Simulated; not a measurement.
# How long does r²SCAN take for CAlKO?

CAlKO (SMILES [K][Al]1[C]=[O+]1) has 4 atoms, and is taken here with a charge of +1 and with spin multiplicity 2. A run at the r²SCAN-D4/def2-SVP level (70 basis functions) took 6.0 s, on 1 thread of an Arm Neoverse V1.

Neighbour distances: K–Al 3.16 Å, Al–O 1.92 Å, Al–C 2.01 Å, C–O 1.21 Å. Single points, run with an electronic-structure code. Settings: unrestricted. Hardware for each run: 1 thread of an Arm Neoverse V1.

| Method | Basis | Energy (hartree) | Wall time | Notes |
| --- | --- | --- | --- | --- |
| r²SCAN-D4 | def2-SVP (70 functions) | −955.05707 | 6.0 s | no search from other starts |
| HF | STO-3G (32 functions) | −943.21271 | 0.34 s |  |

No ratio is drawn from the two times, since the runs differ in settings.

The r²SCAN-D4/def2-SVP run was launched with `dft run input.yaml --threads 1 --pin off --max-ram 2610MiB --events-out events.jsonl --progress --plain --runs-dir runs`.

Times are wall-clock times, each measured once on a shared host, where other jobs can slow it. The program was a development build of December 2026, and later builds may differ in speed. Unless noted, its times include a search for a lower state from other starts. The results hold for the settings shown, and need not be converged.
